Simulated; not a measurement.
# Timings for CH2AlSiSn: HF and r²SCAN

CH2AlSiSn has 6 atoms, and is taken here with a charge of −1 and with spin multiplicity 1. A run at the r²SCAN-D4/def2-SVPD level (116 basis functions) took 3.6 s, on 2 threads of an Arm Neoverse V2. Every run below took under ten seconds.

Neighbour distances include: Sn–Si 2.54 Å, Sn–C 2.51 Å, Si–C 1.89 Å, Al–C 1.93 Å. No bond of normal length joins CHAlSiSn and H, which come within 2.22 Å. Single points, computed with an electronic-structure code. Each run used 2 threads of an Arm Neoverse V2.

| Method | Basis | Energy (hartree) | HOMO–LUMO gap (eV) | Wall time | Notes |
| --- | --- | --- | --- | --- | --- |
| r²SCAN-D4 | def2-SVPD (116 functions) | −785.29925 | 1.27 | 3.6 s | no search from other starts; core potential |
| HF | STO-3G (52 functions) | −6526.09707 | – | 0.52 s |  |

No cost ratio is given, since the runs differ in settings.

The r²SCAN-D4/def2-SVPD run was launched with `dft run input.yaml --threads 2 --pin off --max-ram 4350MiB --events-out events.jsonl --progress --plain --runs-dir runs`.

Times are wall-clock times, each measured once on a shared host, where other jobs can slow it. The program was a development build of December 2026, and later builds may differ in speed. Unless noted, its times include a search for a lower state from other starts. The results hold for the settings shown, and need not be converged.
